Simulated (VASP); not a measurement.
# What PBE and r²SCAN cost for BeCd4Te

The system is a crystal of composition BeCd4Te. A run at the r²SCAN level (6 atoms, 6×6×8 k mesh) took 17 min in VASP, with 1 MPI rank on an Intel Xeon (Emerald Rapids).

Cell: 6 atoms, space group Cmmm, edges of 6.391, 6.391 and 4.135 Å, angles of 90°, 90° and 90.9°, 28.14 Å³ per atom. Single points with forces and stress, run with VASP 6.6.1. Settings: a 6×6×8 k mesh; no spin polarisation.
- PBE (plane waves to 600 eV with PAW (Be, Cd, Te)): 6.1 min with 1 MPI rank on an Intel Xeon; no gap, pressure 0.1 GPa, largest force 0.009 eV/Å
- r²SCAN (plane waves to 660 eV with PAW (Be, Cd, Te); also fields on a grid): 17 min with 1 MPI rank on an Intel Xeon (Emerald Rapids); no gap, pressure −1.0 GPa, largest force 0.081 eV/Å

No cost ratio is given, since the runs differ in hardware and settings. The time of r²SCAN includes a first step with PBE, which took 4.6 min.

Each step of the r²SCAN run was launched with `mpirun -np 1 vasp_std > vasp.out`.

Times are wall-clock times, each measured once on a shared host, where other jobs can slow it. Results belong to these settings; their convergence is not shown here.
